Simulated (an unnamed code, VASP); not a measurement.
# Timings for KPtBr3: RPBE and r²SCAN

The system is a crystal of composition KPtBr3. A run at the r²SCAN level (10 atoms, 3×3×3 k mesh) needed 12 min in VASP, with 1 MPI rank on an Intel Xeon Platinum 8259CL (Cascade Lake).

Cell: 10 atoms, space group P6_3/mmc, edges of 7.316, 7.316 and 6.249 Å, angles of 90°, 90° and 60°, 28.97 Å³ per atom. Single points with forces and stress, run with VASP 6.6.1. Settings: a 3×3×3 k mesh; no spin polarisation. Each run used 1 MPI rank on an Intel Xeon Platinum 8259CL (Cascade Lake).

| Method | Basis | Gap (eV) | Pressure (GPa) | Largest force (eV/Å) | Wall time |
| --- | --- | --- | --- | --- | --- |
| RPBE | PAW (Br, K_sv, Pt), 500 eV | 0.04 | 8.1 | 2.020 | 4.3 min |
| r²SCAN | PAW (Br, K_sv, Pt), 550 eV | 0.06 | 5.2 | 1.817 | 12 min |

No cost ratio is given, since the runs differ in settings. The forces show that the atoms are well away from equilibrium. The time of r²SCAN includes a first step with PBE, which took 3.4 min.

The starting cell is the same as above. Relaxation of cell and atoms, computed with the unnamed code. Further output: DOS, Bader charges, populations and fields on a grid. Settings: plane waves to 500 eV with PAW; a 6×6×6 k mesh; no spin polarisation; started from an earlier run. r²SCAN result: relaxed volume 28.69 Å³/atom, no gap.

Each step of the r²SCAN (VASP) run was launched with `mpirun -np 1 vasp_std > vasp.out`.

Times are wall-clock times, each measured once on a host shared with other jobs, which makes it rough. Gaps are read on the k mesh, which can miss the band edges. The results hold for the settings shown, and need not be converged.
